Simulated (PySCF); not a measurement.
C6H9ClO: results and run times by method

C6H9ClO (SMILES C=C(C=CCl)CCO) has 17 atoms, and is taken here as neutral and with spin multiplicity 1. An NMR calculation at the PBE0/pcSseg-1 level (188 basis functions) finished in 31 s in PySCF, on 1 thread of an Arm Neoverse V2. Every run below took under five minutes.

Neighbour distances include: C–Cl 1.72 Å, C–O 1.41 Å, C–C 1.33 to 1.53 Å, O–H 0.96 Å. NMR calculations, run with PySCF 2.14.0 (with in-house routines). Settings: density fitting. Each run used 1 thread of an Arm Neoverse V2.

Method  Basis                     Mean C shielding (ppm)  Mean H shielding (ppm)  HOMO–LUMO gap (eV)  Wall time  Notes
revPBE  def2-SVP (161 functions)  91.2                    27.82                   3.78                32 s       also field gradients and a triplet excitation
PBE0    pcSseg-1 (188 functions)  77.8                    27.47                   5.70                31 s       also field gradients
ωB97X   pcSseg-1 (188 functions)  80.6                    27.61                   9.97                64 s

No ratio to revPBE/def2-SVP is drawn for PBE0/pcSseg-1 or ωB97X/pcSseg-1, since the runs differ in settings.

Times are wall-clock times, each measured once on a shared host, where other jobs can slow it. The results hold for the settings shown, and need not be converged.
